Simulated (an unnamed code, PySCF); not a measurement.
# How long does CCSD(T) take for SnH3O3?

SnH3O3 (SMILES [OH][Sn]([OH])[OH]) has 7 atoms, and is taken here as neutral and with spin multiplicity 2.

Neighbour distances: Sn–O 1.97 Å, O–H 0.96 Å. Single points, run with the unnamed code. Settings: unrestricted; core potential. Hardware for each run: 4 threads of an Intel Xeon Platinum 8488C (Sapphire Rapids).

| Method | Basis | Energy (hartree) | Correlation energy (hartree) | Dipole (D) | Wall time | Notes |
| --- | --- | --- | --- | --- | --- | --- |
| LDA | def2-TZVPP | −439.96661 | – | – | 1.1 s |  |
| revPBE-D4 | def2-TZVPP | −441.90959 | – | – | 1.8 s |  |
| B97M-V | def2-TZVPP | −441.84854 | – | – | 4.8 s |  |
| r²SCAN-D4 | def2-TZVPP | −441.89704 | – | 0.94 | 2.9 s | also forces |
| CAM-B3LYP-D4 | def2-TZVPP | −441.83792 | – | – | 3.2 s |  |
| HSE06-D4 | def2-TZVPP | −441.67542 | – | – | 2.8 s |  |
| PBE0-D4 | def2-TZVPP | −441.68688 | – | – | 2.2 s |  |
| PBE-QIDH | def2-TZVPP | −441.45500 | – | – | 3.7 s | 7 frozen orbitals |
| MP2 | def2-QZVPP | −441.15097 | −1.30956 | – | 11 s | 7 frozen orbitals |
| RPA@PBE | def2-TZVPP | −441.29247 | −1.53889 | – | 4.4 s | 7 frozen orbitals |
| CCSD(T) | def2-TZVPP | −440.89541 | −1.06846 | – | 2.9 min | 7 frozen orbitals |

No ratio to LDA/def2-TZVPP is drawn for the higher levels, because of different settings or searches for a lower state.

Another geometry was used too. Neighbour distances: Sn–O 2.00 Å, O–H 0.97 Å. Single points, computed with the unnamed code. Settings: unrestricted; core potential.

| Method | Basis | Energy (hartree) | Dipole (D) | Wall time | Hardware | Notes |
| --- | --- | --- | --- | --- | --- | --- |
| PBE-D4 | def2-TZVPP | −441.69309 | 0.97 | 3.0 s | 2 threads, AMD EPYC 7R13 (Zen 3) | also forces |
| ωB97M-V | def2-QZVPP | −441.81994 | 1.42 | 4.0 s | 1 × NVIDIA H100 + 2 threads, AMD EPYC 7R13 (Zen 3) | also forces |
| MP2 | def2-QZVPP | −441.14929 | – | 2.4 s | 1 × NVIDIA H100 + 2 threads, AMD EPYC 7R13 (Zen 3) |  |
| CCSD(T) | def2-TZVPP | −440.89424 | – | 3.8 s | 1 × NVIDIA H100 + 2 threads, AMD EPYC 7R13 (Zen 3) |  |

No ratio to PBE-D4/def2-TZVPP is drawn for ωB97M-V/def2-QZVPP, MP2/def2-QZVPP or CCSD(T)/def2-TZVPP, since the runs differ in hardware and settings.

Neighbour distances: Sn–O 1.97 Å, O–H 0.96 Å. Single points, computed with PySCF 2.14.0. Settings: unrestricted; density fitting; core potential. Each one ran with 2 threads of an Intel Xeon Platinum 8259CL (Cascade Lake).

| Method | Basis | Energy (hartree) | Correlation energy (hartree) | Dipole (D) | Notes |
| --- | --- | --- | --- | --- | --- |
| PBE-D4 | def2-TZVPP (185 functions) | −441.69171 | – | 0.76 |  |
| r²SCAN-D4 | def2-TZVPP (185 functions) | −441.89708 | – | 0.89 |  |
| PBE0-D4 | def2-TZVPP (185 functions) | −441.68692 | – | 1.03 |  |
| PBE-QIDH | def2-TZVPP (185 functions) | −441.45490 | – | – | 7 frozen orbitals |
| MP2 | def2-TZVPP (185 functions) | −440.86312 | −1.03629 | – | 7 frozen orbitals |
| CCSD(T) | def2-SVP (83 functions) | −440.20629 | −0.69845 | – | 7 frozen orbitals |

The CCSD(T)/def2-SVP run was launched with `python input.py`.

Each time is the wall time of a single run on a shared host, where other jobs can slow it. Other jobs may have used the GPU too. The unnamed code was a development build of December 2026, and later builds may differ in speed. Unless noted, its times include a search for a lower state from other starts. The results hold for the settings shown, and need not be converged.
